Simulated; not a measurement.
# How long does CCSD(T) take for CH9FSi3?

CH9FSi3 has 14 atoms, and is taken here as neutral and with spin multiplicity 1. A run at the CCSD(T)/def2-TZVPP level (314 basis functions) took 11 s, on one NVIDIA H100 GPU and 4 threads of an AMD EPYC 7R13 (Zen 3). Every run below took under a minute.

Neighbour distances include: Si–Si 2.35 Å, Si–F 1.62 Å, Si–C 1.87 Å, Si–H 1.49 Å. The geometry need not be a minimum. Single points, computed with an electronic-structure code. Hardware for each run: one NVIDIA H100 GPU and 4 threads of an AMD EPYC 7R13 (Zen 3).

| Method | Basis | Energy (hartree) | Correlation energy (hartree) | HOMO–LUMO gap (eV) | Wall time | Notes |
| --- | --- | --- | --- | --- | --- | --- |
| BLYP-D4 | def2-TZVPP (314 functions) | −1011.96253 | – | – | 3.8 s |  |
| PBE-D4 | def2-TZVPP (314 functions) | −1011.38860 | – | – | 5.5 s |  |
| B97M-V | def2-TZVPP (314 functions) | −1011.74030 | – | – | 8.0 s |  |
| r²SCAN-D4 | def2-TZVPP (314 functions) | −1011.84874 | – | – | 7.0 s |  |
| B3LYP-D4 | def2-TZVPP (314 functions) | −1012.08673 | – | – | 4.6 s |  |
| PBE0-D4 | def2-TZVPP (314 functions) | −1011.48781 | – | 6.95 | 5.0 s |  |
| ωB97M-V | def2-TZVPP (314 functions) | −1011.85925 | – | – | 6.0 s |  |
| B2PLYP | def2-TZVPP (314 functions) | −1011.53118 | – | – | 4.3 s | 17 frozen orbitals |
| MP2 | def2-QZVPP (594 functions) | −1010.40599 | −0.86770 | – | 6.0 s | 17 frozen orbitals |
| RPA@PBE | def2-TZVPP (314 functions) | −1010.85831 | −1.42838 | – | 4.8 s | 17 frozen orbitals |
| CCSD(T) | def2-TZVPP (314 functions) | −1010.40995 | −0.90536 | – | 11 s | 17 frozen orbitals |

No ratio to PBE-D4/def2-TZVPP is drawn for the higher levels, because of different settings or a GPU on a shared host.

The CCSD(T)/def2-TZVPP run was launched with `dft run in.yaml --threads 4 --pin off --events-out ev --progress --plain --max-ram 66560MiB --backend cuda --devices 0, --max-vram 37GiB`.

Each time is the wall time of a single run on a shared host, where other jobs can slow it. Other jobs may have used the GPU too. The times of the program are those of a development build of December 2026. Unless noted, its times include a search for a lower state from other starts. Results belong to these settings; their convergence is not shown here.
